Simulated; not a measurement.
# What PBE and r²SCAN cost for C2H7ClOSi

C2H7ClOSi (SMILES CO[SiH2]CCl) has 12 atoms, and is taken here as neutral and with spin multiplicity 3, which need not be its ground state. A run at the r²SCAN-D4/aug-cc-pVDZ level (186 basis functions) finished in 21 s, on 4 threads of an Arm Neoverse V2. Every run below took under a minute.

Neighbour distances include: C–Cl 1.79 Å, Si–O 1.63 Å, Si–C 1.88 Å, C–O 1.41 Å. Single point with forces, computed with an electronic-structure code. Settings: aug-cc-pVDZ (186 functions); unrestricted. r²SCAN-D4 took 21 s on 4 threads of an Arm Neoverse V2. Result: energy −905.03262 hartree, dipole 1.79 D.

Another geometry was used too. Neighbour distances include: C–Cl 1.92 Å, Si–O 1.55 Å, Si–C 1.85 Å, C–O 1.65 Å. The geometry need not be a minimum. Single point with forces, run with an electronic-structure code. Settings: x2c-TZVPPall (275 functions); unrestricted. PBE-D3(BJ) took 11 s on 4 threads of an Arm Neoverse V2. Result: energy −906.81833 hartree, dipole 1.87 D.

The r²SCAN-D4/aug-cc-pVDZ run was launched with `dft run in.yaml --threads 4 --pin off --events-out ev --progress --plain --max-ram 10444MiB`.

Times are wall-clock times, each measured once on a shared host, where other jobs can slow it. The times of the program are those of a development build of December 2026. Unless noted, its times include a search for a lower state from other starts. The results hold for the settings shown, and need not be converged.
